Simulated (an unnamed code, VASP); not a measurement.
# InGa at 2 levels of theory: results, times and hardware

The system is a crystal of composition InGa. A relaxation of cell and atoms at the r²SCAN level (2 atoms, 12×12×12 k mesh) needed 28 s in the unnamed code, on 1 thread of an Intel Xeon at 2.7 GHz.

Starting cell: 2 atoms, space group Pm-3m, edges of 3.548 Å, angles of 90°, 22.32 Å³ per atom. Relaxation of cell and atoms, run with the unnamed code. Settings: plane waves to 500 eV with PAW; a 12×12×12 k mesh; no spin polarisation. r²SCAN took 28 s on 1 thread of an Intel Xeon at 2.7 GHz. Result: relaxed volume 22.43 Å³/atom, no gap.

Another cell: 2 atoms, space group Pm-3m, edges of 3.520 Å, angles of 90°, 21.80 Å³ per atom. Single point with fields on a grid, run with VASP 6.6.1. Settings: plane waves to 500 eV with PAW (Ga_d, In_d); a 6×6×6 k mesh; no spin polarisation; PBEsol with 1 MPI rank on an AMD EPYC 7R13 (Zen 3). Result: no gap, pressure 0.1 GPa.

The r²SCAN run was launched with `dft run input.yaml --threads 1 --pin off --max-ram 2560MiB --backend cpu --events-out ev --progress --plain --runs-dir out`.

Each time is the wall time of a single run on a shared host, where other jobs can slow it. The unnamed code was a development build of December 2026, and later builds may differ in speed. Results belong to these settings; their convergence is not shown here.
